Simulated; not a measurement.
# How long does HSE06 take for Sr32NO31?

The system is a supercell of composition Sr32NO31. A run at the HSE06 level (64 atoms, 1×1×1 shifted k mesh) finished in 64 s, on one NVIDIA GB300 GPU and 8 threads of an Arm Neoverse V2. Every run below took under five minutes.

Cell: 64 atoms, edges of 10.245 Å, angles of 90°, 16.80 Å³ per atom. Single points with forces, populations and analysis of states, run with an electronic-structure code. Settings: a 1×1×1 shifted k mesh; spin-polarised; symmetry off.

| Method | Basis | Gap (eV) | Largest force (eV/Å) | Net moment (μB) | Wall time | Hardware |
| --- | --- | --- | --- | --- | --- | --- |
| LDA | PAW, 420 eV | 0.08 | 0.038 | 1.00 | 19 s | 1 × NVIDIA H100 + 2 threads, AMD EPYC 7R13 (Zen 3) |
| PBE | PAW, 420 eV | 0.54 | 0.036 | 1.00 | 17 s | 1 × NVIDIA H100 + 2 threads, AMD EPYC 7R13 (Zen 3) |
| r²SCAN | PAW, 500 eV | 1.28 | 0.075 | 1.00 | 46 s | 1 × NVIDIA H100 + 2 threads, AMD EPYC 7R13 (Zen 3) |
| HSE06 | PAW, 420 eV | 2.42 | 0.092 | 1.00 | 64 s | 1 × NVIDIA GB300 + 8 threads, Arm Neoverse V2 |
| PBE0 | PAW, 420 eV | 3.21 | 0.093 | 1.00 | 3.2 min | 1 × NVIDIA H100 + 2 threads, AMD EPYC 7R13 (Zen 3) |

No ratio to PBE is drawn for r²SCAN, HSE06 or PBE0, because of different hardware or settings or searches for a lower state. The gap is 1.88 eV wider with HSE06 than with PBE.

The HSE06 run was launched with `dft run in.yaml --threads 8 --pin off --max-ram 118750MiB --runs-dir r --events-out ev --progress --plain --backend cuda --devices 0,`.

Each time is the wall time of a single run on a host shared with other jobs, which makes it rough. Other jobs may have used the GPU too. The times of the program are those of a development build of December 2026. With spin, its times can include a search for a lower state. Gaps lie between the cell's highest filled and lowest empty level on the k mesh. The results hold for the settings shown, and need not be converged.
